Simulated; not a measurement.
C5H5FOS: results and run times by method

C5H5FOS (SMILES COc1ccc(F)s1) has 13 atoms, and is taken here as neutral and with spin multiplicity 1. A run at the CCSD(T)/def2-SVP level (141 basis functions) needed 61 s, on 2 threads of an Arm Neoverse V1. Every run below took under five minutes.

Neighbour distances include: C–S 1.74 Å, C–F 1.32 Å, C–O 1.34 to 1.40 Å, C–C 1.36 to 1.43 Å. Single points, computed with an electronic-structure code. Each run used 2 threads of an Arm Neoverse V1.

Method   Basis                       Energy (hartree)  Correlation energy (hartree)  Wall time  Notes
MP2      def2-TZVPP (329 functions)  −765.63649        −1.45191                      19 s       12 frozen orbitals
CCSD(T)  def2-SVP (141 functions)    −764.85533        −1.24277                      61 s       12 frozen orbitals

No ratio is drawn from the two times, since the runs differ in settings.

Another geometry was used too. Neighbour distances include: C–S 1.74 Å, C–F 1.33 Å, C–O 1.35 to 1.41 Å, C–C 1.35 to 1.42 Å. Single point, computed with an electronic-structure code. Settings: def2-SVP (141 functions); no search from other starts. r²SCAN-D4 took 3.6 s on 2 threads of an Arm Neoverse V1. Result: energy −766.13511 hartree, HOMO–LUMO gap 4.49 eV.

The CCSD(T)/def2-SVP run was launched with:
    dft run input.yaml --threads 2 --pin off --max-ram 5220MiB --events-out events.jsonl --progress --plain --runs-dir runs

Each time is the wall time of a single run on a shared host, where other jobs can slow it. The program was a development build of December 2026, and later builds may differ in speed. Unless noted, its times include a search for a lower state from other starts. Results belong to these settings; their convergence is not shown here.
